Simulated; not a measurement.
# BGePH at 12 levels of theory: results, times and hardware

BGePH has 4 atoms, and is taken here with a charge of +1 and with spin multiplicity 3, which need not be its ground state. A run at the CCSDT(Q)/cc-pVDZ level (64 basis functions) needed 2.4 min, on 1 thread of an Arm Neoverse V2.

Neighbour distances: B–Ge 1.96 Å, B–P 1.91 Å, P–H 1.43 Å. Single points, run with an electronic-structure code. Settings: cc-pVDZ (64 functions). Hardware for each run: 1 thread of an Arm Neoverse V2.

| Method | Energy (hartree) | Correlation energy (hartree) | Wall time | Notes |
| --- | --- | --- | --- | --- |
| PBE | −2442.85255 | – | 11 s | unrestricted |
| revPBE | −2443.14326 | – | 10 s | unrestricted |
| r²SCAN | −2443.30346 | – | 39 s | unrestricted |
| HF | −2440.98340 | – | 12 s | unrestricted |
| B3LYP | −2443.43256 | – | 9.5 s | unrestricted |
| PBE0 | −2442.93556 | – | 16 s | unrestricted |
| ωB97M-V | −2443.21935 | – | 48 s | unrestricted |
| PBE-QIDH | −2442.43151 | – | 14 s | 20 frozen orbitals; unrestricted |
| MP2 | −2441.20094 | −0.21754 | 9.5 s | 15 frozen orbitals; unrestricted |
| RPA@PBE | −2441.36915 | −0.42293 | 16 s | 20 frozen orbitals; unrestricted |
| CCSD(T) | −2441.24431 | −0.26603 | 28 s | 20 frozen orbitals; restricted open-shell |
| CCSDT(Q) | −2441.24699 | −0.26871 | 2.4 min | 20 frozen orbitals; restricted open-shell |

No ratio to PBE is drawn for the higher levels, because of different settings or searches for a lower state. ⟨S²⟩ of the unrestricted determinant reaches 2.19, against 2.00 for a pure spin state. CCSDT(Q) lies 2.68 millihartree below CCSD(T).

The CCSDT(Q) run was launched with `dft run in.yaml --threads 1 --pin off --events-out ev --progress --plain --max-ram 2393MiB`.

Times are wall-clock times, each measured once on a host shared with other jobs, which makes it rough. The times of the program are those of a development build of December 2026. Unless noted, its times include a search for a lower state from other starts. Results belong to these settings; their convergence is not shown here.
